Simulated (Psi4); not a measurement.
# What ωB97M-V and B2PLYP cost for CuHS

CuHS (SMILES [SH][Cu]) has 3 atoms, and is taken here as neutral and with spin multiplicity 3, which need not be its ground state. A run at the B2PLYP/cc-pVTZ level (116 basis functions) needed 2.0 min in Psi4, on 1 thread of an Intel Xeon 6975P-C (Granite Rapids). Every run below took under five minutes.

Neighbour distances: Cu–S 2.12 Å, S–H 1.35 Å. Single points, run with Psi4 1.11. Settings: cc-pVTZ (116 functions); unrestricted. Each one ran with 1 thread of an Intel Xeon 6975P-C (Granite Rapids).
- ωB97M-V: 4.3 min; energy −2039.19285 hartree, dipole 1.49 D
- B2PLYP (10 frozen orbitals; density fitting for correlation): 2.0 min; energy −2039.00691 hartree

No cost ratio is given, since the runs differ in settings.

The B2PLYP run was launched with `psi4 calc.dat calc.out -n 1`.

Each time is the wall time of a single run on a host shared with other jobs, which makes it rough. Results belong to these settings; their convergence is not shown here.
